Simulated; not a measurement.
CHBF: results and run times by method

CHBF (SMILES [CH-]=BF) has 4 atoms, and is taken here with a charge of −1 and with spin multiplicity 1. A run at the CCSD(T)/def2-TZVPPD level (131 basis functions) needed 2.1 s, on 2 threads of an AMD EPYC 9R45 (Zen 5). Every run below took under ten seconds.

Neighbour distances: B–F 1.35 Å, B–C 1.32 Å, C–H 1.07 Å. Single points, computed with an electronic-structure code. Settings: def2-TZVPPD (131 functions). Each run used 2 threads of an AMD EPYC 9R45 (Zen 5).

Method     Energy (hartree)  Correlation energy (hartree)  HOMO–LUMO gap (eV)  Wall time  Notes
PBE-D4     −163.26586        –                             –                   0.35 s
r²SCAN-D4  −163.36538        –                             –                   0.60 s
B3LYP-D4   −163.46337        –                             –                   0.40 s
PBE0-D4    −163.26810        –                             3.46                0.35 s
ωB97M-V    −163.39994        –                             –                   1.1 s
CCSD(T)    −163.14666        −0.55214                      –                   2.1 s      3 frozen orbitals

With matching settings and hardware, CCSD(T) took about 2.0 times as long as ωB97M-V. The highest filled level lies above zero in at least one run, where the extra charge is then held only by the finite basis.

The CCSD(T) run was launched with:
    dft run in.yaml --threads 2 --pin off --events-out ev --progress --plain --max-ram 4352MiB

Each time is the wall time of a single run on a host shared with other jobs, which makes it rough. The times of the program are those of a development build of December 2026. Unless noted, its times include a search for a lower state from other starts. Results belong to these settings; their convergence is not shown here.
